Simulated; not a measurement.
# What PBE and r²SCAN cost for Cu16H2O

The system is a slab of composition Cu16H2O. A run at the r²SCAN level (19 atoms, 6×6×1 k mesh) needed 3.0 min, on 4 threads of an Intel Xeon at 2.5 GHz (Skylake/Cascade Lake).

Cell: 19 atoms, edges of 5.105, 5.105 and 22.753 Å, angles of 90°, 90° and 60°. Single points with forces, computed with an electronic-structure code. Settings: a 6×6×1 k mesh; no spin polarisation.
- LDA (plane waves to 420 eV with PAW): 75 s on 4 threads of an Intel Xeon at 2.5 GHz (Skylake/Cascade Lake); no gap, largest force 0.544 eV/Å
- PBE (plane waves to 420 eV with PAW): 70 s on 4 threads of an Intel Xeon at 2.5 GHz (Skylake/Cascade Lake); no gap, largest force 0.293 eV/Å
- r²SCAN (plane waves to 500 eV with PAW): 3.0 min on 4 threads of an Intel Xeon at 2.5 GHz (Skylake/Cascade Lake); no gap, largest force 0.576 eV/Å
- r²SCAN (plane waves to 500 eV with PAW): 5.0 s on one NVIDIA H100 GPU and 2 threads of an AMD EPYC 7R13 (Zen 3); no gap, largest force 0.576 eV/Å

No ratio to PBE is drawn for r²SCAN (CPU) or r²SCAN (GPU), since the runs differ in hardware or settings.

The r²SCAN (CPU) run was launched with `dft run input.yaml --threads 4 --pin off --max-ram 8192MiB --backend cpu --events-out ev --progress --plain --runs-dir out`.

Times are wall-clock times, each measured once on a shared host, where other jobs can slow it. Other jobs may have used the GPU too. The program was a development build of December 2026, and later builds may differ in speed. The results hold for the settings shown, and need not be converged.
